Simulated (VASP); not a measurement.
What PBEsol and r²SCAN cost for CuAlP2Se6

The system is a crystal of composition CuAlP2Se6. A run at the r²SCAN level (10 atoms, 6×6×6 k mesh) finished in 35 min in VASP, with 1 MPI rank on an Intel Xeon.

Cell: 10 atoms, space group R3, edges of 6.286, 6.286 and 7.816 Å, angles of 66.3°, 66.3° and 60°, 23.69 Å³ per atom. Single points with forces and stress, computed with VASP 6.6.1. Settings: a 6×6×6 k mesh; no spin polarisation. Each one ran with 1 MPI rank on an Intel Xeon.

Method  Basis                        Gap (eV)  Pressure (GPa)  Largest force (eV/Å)  Wall time
PBEsol  PAW (Al, Cu, P, Se), 600 eV  0.80      −2.2            0.204                 10 min
r²SCAN  PAW (Al, Cu, P, Se), 660 eV  1.17      −1.7            0.342                 35 min

No ratio is drawn from the two times, since the runs differ in settings. The time of r²SCAN includes a first step with PBE, which took 9.1 min.

Each step of the r²SCAN run was launched with:
    mpirun -np 1 vasp_std > vasp.out

Times are wall-clock times, each measured once on a shared host, where other jobs can slow it. Gaps are read on the k mesh, which can miss the band edges. The results hold for the settings shown, and need not be converged.
